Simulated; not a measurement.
# How long does PBE-QIDH take for Sn2NHF6?

Sn2NHF6 has 10 atoms, and is taken here with a charge of +1 and with spin multiplicity 2. A run at the PBE-QIDH/def2-TZVP level (323 basis functions) took 45 s, on 4 threads of an Arm Neoverse V1, building on an earlier run. Every run below took under a minute.

Neighbour distances: Sn–Sn 3.27 Å, Sn–F 1.90 to 1.97 Å, Sn–N 1.97 to 2.02 Å, N–H 1.02 Å. Single points, run with an electronic-structure code. Settings: unrestricted; no search from other starts; core potential. Hardware for each run: 4 threads of an Arm Neoverse V1.

| Method | Basis | Energy (hartree) | Wall time | Notes |
| --- | --- | --- | --- | --- |
| PBE-D4 | def2-TZVP (323 functions) | −1082.48823 | 22 s | started from an earlier run |
| r²SCAN-D3(BJ)-ATM | def2-SVP (155 functions) | −1082.11622 | 7.5 s | also forces |
| PBE0-D4 | def2-TZVP (323 functions) | −1082.47432 | 25 s |  |
| PBE-QIDH | def2-TZVP (323 functions) | −1081.99387 | 45 s | 15 frozen orbitals; started from an earlier run |

No ratio to PBE-D4/def2-TZVP is drawn for r²SCAN-D3(BJ)-ATM/def2-SVP, PBE0-D4/def2-TZVP or PBE-QIDH/def2-TZVP, because of different settings or a start from an earlier run.

The PBE-QIDH/def2-TZVP run was launched with `dft run in.yaml --threads 4 --pin off --events-out ev --progress --plain --max-ram 4787MiB`.

Each time is the wall time of a single run on a host shared with other jobs, which makes it rough. The program was a development build of December 2026, and later builds may differ in speed. Results belong to these settings; their convergence is not shown here.
